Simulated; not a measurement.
# How long does r²SCAN take for SnSi2HCl?

SnSi2HCl (SMILES Cl[Si]1=[Si]=[SnH]1) has 5 atoms, and is taken here as neutral and with spin multiplicity 1. A run at the r²SCAN-D4/def2-SVP level (85 basis functions) took 1.2 s, on 1 thread of an AMD EPYC 9R45 (Zen 5). Every run below took under ten seconds.

Neighbour distances: Sn–Si 2.76 to 2.81 Å, Si–Cl 2.03 Å, Si–Si 2.19 Å, Sn–H 1.95 Å. Single points, computed with an electronic-structure code. Hardware for each run: 1 thread of an AMD EPYC 9R45 (Zen 5).
- r²SCAN-D4 (def2-SVP, 85 functions; no search from other starts; core potential): 1.2 s; energy −1253.73303 hartree, HOMO–LUMO gap 2.38 eV
- HF (STO-3G, 55 functions): 0.68 s; energy −6989.51134 hartree

No ratio is drawn from the two times, since the runs differ in settings.

The r²SCAN-D4/def2-SVP run was launched with `dft run input.yaml --threads 1 --pin off --max-ram 2610MiB --events-out events.jsonl --progress --plain --runs-dir runs`.

Each time is the wall time of a single run on a host shared with other jobs, which makes it rough. The program was a development build of December 2026, and later builds may differ in speed. Unless noted, its times include a search for a lower state from other starts. The results hold for the settings shown, and need not be converged.
